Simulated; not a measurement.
CaZnGe2O6 at 3 levels of theory: results, times and hardware

The system is a crystal of composition CaZnGe2O6. A run at the HSE06 level (20 atoms, 2×2×4 k mesh) finished in 1.9 min, on 6 threads of an AMD EPYC 9R45 (Zen 5). Every run below took under five minutes.

Cell: 20 atoms, space group C2/c, edges of 6.775, 6.775 and 5.433 Å, angles of 101.3°, 101.3° and 82.8°, 11.94 Å³ per atom. Single points with forces, stress, DOS, Bader charges, populations and fields on a grid, computed with an electronic-structure code. Settings: no spin polarisation. Each one ran with 6 threads of an AMD EPYC 9R45 (Zen 5).

Method  Basis                         k mesh  Gap (eV)  Pressure (GPa)  Largest force (eV/Å)  Wall time  Notes
r²SCAN  PAW (an earlier set), 500 eV  4×4×4   3.29      0.0             0.027                 37 s       also bands on a path
HSE06   PAW (an earlier set), 420 eV  2×2×4   4.52      0.3             0.218                 1.9 min    also bands on a path
PBE0    PAW (an earlier set), 420 eV  2×2×4   5.24      0.1             0.212                 58 s

No ratio to r²SCAN is drawn for HSE06 or PBE0, since the runs differ in settings.

Starting cell: 20 atoms, space group C2/c, edges of 6.792, 6.792 and 5.437 Å, angles of 101.3°, 101.3° and 83.1°, 12.01 Å³ per atom. Relaxation of cell and atoms, run with an electronic-structure code. Settings: plane waves to 500 eV with PAW (an earlier set); a 2×2×2 k mesh; no spin polarisation. r²SCAN took 11 s on 6 threads of an AMD EPYC 9R45 (Zen 5). Result: relaxed volume 11.94 Å³/atom, gap 3.29 eV.

The HSE06 run was launched with:
    dft run input.yaml --threads 6 --pin off --max-ram 14336MiB --backend cpu --events-out ev --progress --plain --runs-dir out

Each time is the wall time of a single run on a host shared with other jobs, which makes it rough. The times of the program are those of a development build of December 2026. Gaps are read on the k mesh, which can miss the band edges. Results belong to these settings; their convergence is not shown here.
